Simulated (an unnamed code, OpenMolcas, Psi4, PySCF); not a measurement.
How long does CCSD(T) take for GeSiNH7?

GeSiNH7 (SMILES [SiH3][NH][GeH3]) has 10 atoms, and is taken here as neutral and with spin multiplicity 3, which need not be its ground state. A run at the CCSD(T)/def2-SVP level (99 basis functions) took 2.4 min in the unnamed code, on 1 thread of an Arm Neoverse V1.

Neighbour distances include: Ge–N 1.84 Å, Si–N 1.72 Å, Ge–H 1.53 to 1.54 Å, Si–H 1.49 Å. Single points, run with the unnamed code. Settings: def2-SVP (99 functions); unrestricted. Each one ran with 1 thread of an Arm Neoverse V1.

Method   Energy (hartree)  Correlation energy (hartree)  Wall time  Notes
BLYP     −2424.88254       –                             17 s
SVWN5    −2420.05825       –                             9.0 s
r²SCAN   −2424.80406       –                             33 s
HF       −2422.23270       –                             9.0 s
B3LYP    −2424.93663       –                             24 s
PBE0     −2424.41031       –                             25 s
ωB97M-V  −2424.66767       –                             3.5 min
MP2      −2422.72587       −0.49317                      8.7 s      15 frozen orbitals
CCSD(T)  −2422.79049       −0.55779                      2.4 min    15 frozen orbitals

No ratio to BLYP is drawn for the higher levels, because of different settings or searches for a lower state. MP2 gives 88 % of the correlation energy of CCSD(T).

The geometry is the same as above. Single points, run with Psi4 1.11. Settings: def2-SVP (99 functions); unrestricted.

Method   Energy (hartree)  Dipole (D)  Hardware                                               Notes
PBE      −2424.32292       0.77        1 thread, Intel Xeon Platinum 8559C (Emerald Rapids)
ωB97M-V  −2424.66767       0.71        1 thread, Intel Xeon Platinum 8488C (Sapphire Rapids)
B2PLYP   −2424.28297       –           1 thread, Intel Xeon Platinum 8488C (Sapphire Rapids)  15 frozen orbitals; density fitting for correlation

No ratio to PBE is drawn for ωB97M-V or B2PLYP, since the runs differ in hardware and settings.

The geometry is the same as above. Single points, run with OpenMolcas 26.06. Settings: def2-SVP (99 functions); unrestricted. Each run used 1 thread of an Intel Xeon Platinum 8259CL (Cascade Lake).

Method  Energy (hartree)  Dipole (D)
PBE     −2424.32291       0.77
r²SCAN  −2424.80396       0.76
HF      −2422.23270       0.75
B3LYP   −2424.93662       0.68

The geometry is the same as above. Single points, computed with PySCF 2.14.0. Settings: def2-SVP (99 functions); unrestricted. Hardware for each run: 1 thread of an AMD EPYC 9R45 (Zen 5).

Method  Energy (hartree)  Dipole (D)  Notes
B3LYP   −2424.93663       0.68
B2PLYP  −2424.28301       –           15 frozen orbitals

The CCSD(T) run was launched with:
    dft run in.yaml --threads 1 --pin off --max-ram 3480MiB --events-out events.jsonl --progress --plain --runs-dir runs

Times are wall-clock times, each measured once on a shared host, where other jobs can slow it. The unnamed code was a development build of December 2026, and later builds may differ in speed. Unless noted, its times include a search for a lower state from other starts. The results hold for the settings shown, and need not be converged.
